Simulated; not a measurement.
Timings for C2H6OSi: revPBE, B3LYP and more

C2H6OSi (SMILES CC[SiH]=O) has 10 atoms, and is taken here as neutral and with spin multiplicity 1. A geometry optimisation at the B3LYP-D4/6-31G* level (76 basis functions) finished in 54 s, on 1 thread of an Arm Neoverse V1.

Neighbour distances at the start include: Si–O 1.51 Å, Si–C 1.90 Å, C–C 1.53 Å, Si–H 1.46 Å. Geometry optimisations, run with an electronic-structure code. Hardware for each run: 1 thread of an Arm Neoverse V1.

Method    Basis                    Energy (hartree)  Dipole (D)  Wall time
revPBE    def2-SVP (90 functions)  −444.22277        3.98        42 s
B3LYP-D4  6-31G* (76 functions)    −444.55411        4.31        54 s

No cost ratio is given, since the runs differ in settings.

Neighbour distances include: Si–O 1.51 Å, Si–C 1.90 Å, C–C 1.53 Å, Si–H 1.46 Å. Single point, computed with an electronic-structure code. Settings: def2-SVP (90 functions); no search from other starts. r²SCAN-D4 took 1.4 s on 2 threads of an Arm Neoverse V2. Result: energy −444.20945 hartree.

The B3LYP-D4/6-31G* run was launched with:
    dft run input.yaml --threads 1 --pin off --max-ram 2048MiB --backend cpu --events-out ev --progress --plain --runs-dir out

Times are wall-clock times, each measured once on a host shared with other jobs, which makes it rough. The times of the program are those of a development build of December 2026. Unless noted, its times include a search for a lower state from other starts. The results hold for the settings shown, and need not be converged.
